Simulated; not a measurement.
# Timings for C5H3FN2: r²SCAN, CCSD(T) and more

C5H3FN2 (SMILES C#Cc1c[nH]c(F)n1) has 11 atoms, and is taken here as neutral and with spin multiplicity 1. A run at the CCSD(T)/def2-SVP level (127 basis functions) took 52 s, on 2 threads of an Intel Xeon at 2.5 GHz (Skylake/Cascade Lake). Every run below took under a minute.

Neighbour distances include: C–F 1.31 Å, C–N 1.29 to 1.38 Å, C–C 1.21 to 1.42 Å, N–H 1.01 Å. Single points, run with an electronic-structure code. Each one ran with 2 threads of an Intel Xeon at 2.5 GHz (Skylake/Cascade Lake).
- MP2 (def2-TZVPP, 290 functions; 8 frozen orbitals): 32 s; energy −400.90184 hartree, correlation energy −1.40285 hartree
- CCSD(T) (def2-SVP, 127 functions; 8 frozen orbitals): 52 s; energy −400.24183 hartree, correlation energy −1.20533 hartree

No cost ratio is given, since the runs differ in settings.

Another geometry was used too. Neighbour distances include: C–F 1.32 Å, C–N 1.29 to 1.38 Å, C–C 1.20 to 1.41 Å, N–H 1.01 Å. Single point, run with an electronic-structure code. Settings: def2-SVP (127 functions); no search from other starts. r²SCAN-D4 took 4.8 s on 2 threads of an Intel Xeon at 2.5 GHz (Skylake/Cascade Lake). Result: energy −401.09221 hartree, HOMO–LUMO gap 4.71 eV.

The CCSD(T)/def2-SVP run was launched with `dft run input.yaml --threads 2 --pin off --max-ram 5220MiB --events-out events.jsonl --progress --plain --runs-dir runs`.

Each time is the wall time of a single run on a shared host, where other jobs can slow it. The program was a development build of December 2026, and later builds may differ in speed. Unless noted, its times include a search for a lower state from other starts. Results belong to these settings; their convergence is not shown here.
